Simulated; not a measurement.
How long does CCSD(T) take for C2H6GeO?

C2H6GeO (SMILES [CH2]1O[CH2][GeH2]1) has 10 atoms, and is taken here as neutral and with spin multiplicity 1. A run at the CCSD(T)/def2-TZVPP level (225 basis functions) took 2.1 min, on 4 threads of an Arm Neoverse V1. Every run below took under five minutes.

Neighbour distances: Ge–C 1.98 Å, C–O 1.43 Å, Ge–H 1.54 Å, C–H 1.09 Å. Single points, computed with an electronic-structure code. Each run used 4 threads of an Arm Neoverse V1.

Method     Basis                       Energy (hartree)  Correlation energy (hartree)  HOMO–LUMO gap (eV)  Dipole (D)  Wall time  Notes
PBE-D4     def2-TZVPP (225 functions)  −2231.55279       –                             5.00                1.27        2.0 s      also forces
r²SCAN-D4  def2-TZVPP (225 functions)  −2231.95584       –                             5.60                1.34        4.4 s      also forces
B3LYP-D4   def2-TZVPP (225 functions)  −2232.11282       –                             6.90                1.47        3.8 s      also forces
PBE0-D4    def2-TZVPP (225 functions)  −2231.61733       –                             7.41                –           2.4 s
ωB97X-V    def2-TZVPP (225 functions)  −2231.81482       –                             11.83               –           7.0 s
B2PLYP     def2-TZVPP (225 functions)  −2231.55618       –                             –                   –           4.6 s      12 frozen orbitals
MP2        def2-QZVPP (440 functions)  −2230.64258       −1.13957                      –                   –           21 s       12 frozen orbitals
CCSD(T)    def2-TZVPP (225 functions)  −2230.35127       −0.89740                      –                   –           2.1 min    12 frozen orbitals

With matching settings and hardware, r²SCAN-D4/def2-TZVPP took about 2.1 times as long as PBE-D4/def2-TZVPP, and B3LYP-D4/def2-TZVPP about 1.9 times. No ratio to PBE-D4/def2-TZVPP is drawn for the other higher levels, since the runs differ in settings.

The CCSD(T)/def2-TZVPP run was launched with:
    dft run in.yaml --threads 4 --pin off --events-out ev --progress --plain --max-ram 10444MiB

Each time is the wall time of a single run on a shared host, where other jobs can slow it. The times of the program are those of a development build of December 2026. Unless noted, its times include a search for a lower state from other starts. The results hold for the settings shown, and need not be converged.
